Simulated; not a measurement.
Timings for Bi2Te: PBE, RPA@PBE and more

Bi2Te has 3 atoms, and is taken here as neutral and with spin multiplicity 5, which need not be its ground state. A run at the RPA@PBE/def2-TZVP level (150 basis functions) needed 3.7 s, on 4 threads of an AMD EPYC 9B14, building on an earlier run. Every run below took under ten seconds.

Neighbour distances: Bi–Te 2.84 Å. Single points, run with an electronic-structure code. Settings: def2-TZVP (150 functions); unrestricted; no search from other starts; core potential; started from an earlier run. Each run used 4 threads of an AMD EPYC 9B14.

Method     Energy (hartree)  Correlation energy (hartree)  Wall time  Notes
LDA        −696.40203        –                             0.80 s
PBE-D4     −697.40420        –                             1.4 s
r²SCAN-D4  −697.66106        –                             3.0 s
HSE06-D4   −697.36917        –                             2.4 s
LC-ωPBE    −697.43455        –                             2.3 s
PBE0-D4    −697.37134        –                             2.3 s
MP2        −695.46372        −1.23611                      2.4 s      12 frozen orbitals
RPA@PBE    −695.71907        −1.54282                      3.7 s      12 frozen orbitals

No ratio to PBE-D4 is drawn for the higher levels, because of a start from an earlier run.

The RPA@PBE run was launched with:
    dft run in.yaml --threads 4 --pin off --events-out ev --progress --plain --max-ram 3916MiB

Each time is the wall time of a single run on a shared host, where other jobs can slow it. The times of the program are those of a development build of December 2026. Results belong to these settings; their convergence is not shown here.
